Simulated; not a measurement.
# How long does r²SCAN take for C5H3BFN?

C5H3BFN (SMILES N#CC1=CBC=C1F) has 11 atoms, and is taken here as neutral and with spin multiplicity 1. A run at the r²SCAN-D4/def2-SVP level (127 basis functions) needed 2.9 s, on 2 threads of an Arm Neoverse V2. Every run below took under ten seconds.

Neighbour distances include: C–F 1.33 Å, C–N 1.15 Å, C–C 1.34 to 1.50 Å, B–C 1.56 to 1.59 Å. Single points, run with an electronic-structure code. Hardware for each run: 2 threads of an Arm Neoverse V2.
- r²SCAN-D4 (def2-SVP, 127 functions; no search from other starts): 2.9 s; energy −371.21497 hartree, HOMO–LUMO gap 1.90 eV
- HF (STO-3G, 43 functions): 0.24 s; energy −364.83515 hartree

No ratio is drawn from the two times, since the runs differ in settings.

The r²SCAN-D4/def2-SVP run was launched with `dft run input.yaml --threads 2 --pin off --max-ram 5220MiB --events-out events.jsonl --progress --plain --runs-dir runs`.

Each time is the wall time of a single run on a host shared with other jobs, which makes it rough. The program was a development build of December 2026, and later builds may differ in speed. Unless noted, its times include a search for a lower state from other starts. The results hold for the settings shown, and need not be converged.
